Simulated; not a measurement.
# C2H11NSi: results and run times by method

C2H11NSi has 15 atoms, and is taken here as neutral and with spin multiplicity 1. A run at the CCSD(T)/def2-TZVPP level (289 basis functions) took 28 s, on 8 threads of an Intel Xeon 6975P-C (Granite Rapids).

Neighbour distances: C–N 1.45 Å, Si–H 1.48 to 1.50 Å, N–H 1.01 Å, C–H 1.09 to 1.10 Å. No bond of normal length joins SiH4 and C2H7N, which come within 2.66 Å. The geometry need not be a minimum. Single points, run with an electronic-structure code. Each run used 8 threads of an Intel Xeon 6975P-C (Granite Rapids).

| Method | Basis | Energy (hartree) | Correlation energy (hartree) | HOMO–LUMO gap (eV) | Wall time | Notes |
| --- | --- | --- | --- | --- | --- | --- |
| LDA | def2-TZVPP (289 functions) | −424.66928 | – | – | 0.65 s |  |
| PBE-D4 | def2-TZVPP (289 functions) | −426.76504 | – | – | 0.95 s |  |
| B97M-V | def2-TZVPP (289 functions) | −427.02245 | – | – | 2.5 s |  |
| r²SCAN-D4 | def2-TZVPP (289 functions) | −426.99163 | – | – | 1.2 s |  |
| HF | STO-3G (35 functions) | −420.51454 | – | – | 0.10 s |  |
| B3LYP-D4 | def2-TZVPP (289 functions) | −427.15853 | – | – | 0.95 s |  |
| PBE0-D4 | def2-TZVPP (289 functions) | −426.81893 | – | 7.64 | 1.1 s |  |
| ωB97M-V | def2-TZVPP (289 functions) | −426.99013 | – | – | 2.7 s |  |
| B2PLYP | def2-TZVPP (289 functions) | −426.85348 | – | – | 1.9 s | 8 frozen orbitals |
| MP2 | def2-QZVPP (571 functions) | −426.34511 | −0.77590 | – | 9.5 s | 8 frozen orbitals |
| RPA@PBE | def2-TZVPP (289 functions) | −426.79395 | −1.29051 | – | 2.1 s | 8 frozen orbitals |
| CCSD(T) | def2-TZVPP (289 functions) | −426.37213 | −0.81887 | – | 28 s | 8 frozen orbitals |

With matching settings and hardware, B2PLYP/def2-TZVPP took about 0.78 times as long as B97M-V/def2-TZVPP, RPA@PBE/def2-TZVPP about 0.84 times and CCSD(T)/def2-TZVPP about 11 times. A ratio under one can come from fewer iterations or a quieter host. No ratio to B97M-V/def2-TZVPP is drawn for B3LYP-D4/def2-TZVPP or MP2/def2-QZVPP, because of different settings or a very short run.

The CCSD(T)/def2-TZVPP run was launched with `dft run in.yaml --threads 8 --pin off --events-out ev --progress --plain --max-ram 19148MiB`.

Each time is the wall time of a single run on a shared host, where other jobs can slow it. The program was a development build of December 2026, and later builds may differ in speed. Unless noted, its times include a search for a lower state from other starts. The results hold for the settings shown, and need not be converged.
